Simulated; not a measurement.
# How long does r²SCAN take for Mn3Cd2O8?

The system is a crystal of composition Mn3Cd2O8. A run at the r²SCAN level (13 atoms, 4×4×5 k mesh) finished in 5.2 s, on 4 threads of an AMD EPYC 9R45 (Zen 5). Every run below took under ten seconds.

Cell: 13 atoms, space group C2/m, edges of 6.134, 6.134 and 4.932 Å, angles of 107.1°, 107.1° and 56.5°, 11.22 Å³ per atom. Single points with forces and stress, computed with an electronic-structure code. Settings: a 4×4×5 k mesh; no spin polarisation. Each run used 4 threads of an AMD EPYC 9R45 (Zen 5).
- PBE (plane waves to 420 eV with PAW (an earlier set); also fields on a grid): 2.7 s; no gap, pressure 6.4 GPa, largest force 2.224 eV/Å
- r²SCAN (plane waves to 500 eV with PAW (an earlier set)): 5.2 s; no gap, pressure 0.5 GPa, largest force 2.244 eV/Å

No ratio is drawn from the two times, since the runs differ in settings. The forces show that the atoms are well away from equilibrium.

The r²SCAN run was launched with `dft run input.yaml --threads 4 --pin off --max-ram 10240MiB --backend cpu --events-out ev --progress --plain --runs-dir out`.

Times are wall-clock times, each measured once on a shared host, where other jobs can slow it. The program was a development build of December 2026, and later builds may differ in speed. Results belong to these settings; their convergence is not shown here.
